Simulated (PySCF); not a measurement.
[The picture that belongs here is missing.]

Figure 1: C$_{3}$H$_{5}$, doublet, SMILES `[CH2]C=C`. Spin density ρα − ρβ at ±0.02 e/Å³ (blue: excess α, red: excess β).

Level of theory: r2SCAN/6-31G* (PySCF), at a geometry from GFN2-xTB.

Input script:

```python
import numpy as np
from pyscf import gto, scf, dft
from pyscf.scf import atom_ks, atom_hf
from scipy.linalg import block_diag

def solve(mol, dm0=None, hcore=None):
    mf = (dft.UKS if mol.spin else dft.RKS)(mol, xc='r2scan')
    mf.grids.level = 3
    mf = mf.density_fit(auxbasis='def2-universal-jkfit')
    mf.conv_tol, mf.max_cycle = 1e-9, 80
    if hcore is not None:
        mf.get_hcore = lambda *args: hcore
    mf.kernel(dm0)
    if not mf.converged:
        mf = mf.newton().run(mf.mo_coeff, mf.mo_occ, max_cycle=30)
    assert mf.converged, 'SCF not converged'
    return mf

mol = gto.M(atom='''
C      1.21302     0.19622     0.00000
C     -0.00001    -0.44524     0.00000
C     -1.21297     0.19627     0.00000
H      2.13923    -0.34822     0.00000
H      1.26929     1.27072     0.00000
H     -0.00030    -1.52867     0.00000
H     -2.13921    -0.34813     0.00000
H     -1.26920     1.27077     0.00000
''', basis='6-31g*', charge=0, spin=1, verbose=4)
mf = solve(mol)
mf.analyze()
# spherically averaged free atoms, for the promolecule
atm = atom_ks.get_atm_nrks(mol, xc='r2scan')
pro = block_diag(*[(atm[a[0]][2] * atm[a[0]][3]) @ atm[a[0]][2].T for a in mol._atom])
np.savez('result.npz', e=mf.e_tot, c=mf.mo_coeff, occ=mf.mo_occ, eps=mf.mo_energy, pro=pro, dip=mf.dip_moment(verbose=0), s2=mf.spin_square()[0])
```

Command:

```sh
OMP_NUM_THREADS=1 python input.py
```

43 s on 1 thread of Intel(R) Xeon(R) Processor @ 2.30GHz, with other jobs on the host, peak memory 0.31 GiB

### How is the spin shared among the atoms?

Hirshfeld spin populations: C1 and C3 +0.48. Spin polarisation leaves negative spin on C2 (−0.07). ⟨S²⟩ = 0.80, against 0.75 for a pure state.
